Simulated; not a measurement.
C4H6O at 8 levels of theory: results, times and hardware

C4H6O (SMILES COC1=CC1) has 11 atoms, and is taken here as neutral and with spin multiplicity 1. A run at the CCSD(T)/def2-TZVPP level (239 basis functions) took 1.9 min, on 4 threads of an Arm Neoverse V1. Every run below took under five minutes.

Neighbour distances: C–O 1.32 to 1.42 Å, C–C 1.29 to 1.53 Å, C–H 1.07 to 1.09 Å. Single points, computed with an electronic-structure code. Hardware for each run: 4 threads of an Arm Neoverse V1.

Method     Basis                       Energy (hartree)  Correlation energy (hartree)  HOMO–LUMO gap (eV)  Dipole (D)  Wall time  Notes
PBE-D4     def2-TZVPP (239 functions)  −230.95692        –                             5.28                1.79        1.9 s      also forces
r²SCAN-D4  def2-TZVPP (239 functions)  −231.10410        –                             5.75                1.83        3.6 s      also forces
B3LYP-D4   def2-TZVPP (239 functions)  −231.25331        –                             7.04                1.82        3.6 s      also forces
PBE0-D4    def2-TZVPP (239 functions)  −230.97159        –                             7.51                –           2.1 s
ωB97X-V    def2-TZVPP (239 functions)  −231.16559        –                             12.04               –           6.0 s
B2PLYP     def2-TZVPP (239 functions)  −231.04192        –                             –                   –           4.5 s      5 frozen orbitals
MP2        def2-QZVPP (465 functions)  −230.75857        −0.94817                      –                   –           28 s       5 frozen orbitals
CCSD(T)    def2-TZVPP (239 functions)  −230.75830        −0.95828                      –                   –           1.9 min    5 frozen orbitals

With matching settings and hardware, r²SCAN-D4/def2-TZVPP took about 1.8 times as long as PBE-D4/def2-TZVPP, and B3LYP-D4/def2-TZVPP about 1.8 times. No ratio to PBE-D4/def2-TZVPP is drawn for the other higher levels, since the runs differ in settings.

The CCSD(T)/def2-TZVPP run was launched with:
    dft run in.yaml --threads 4 --pin off --events-out ev --progress --plain --max-ram 10444MiB

Each time is the wall time of a single run on a host shared with other jobs, which makes it rough. The program was a development build of December 2026, and later builds may differ in speed. Unless noted, its times include a search for a lower state from other starts. Results belong to these settings; their convergence is not shown here.
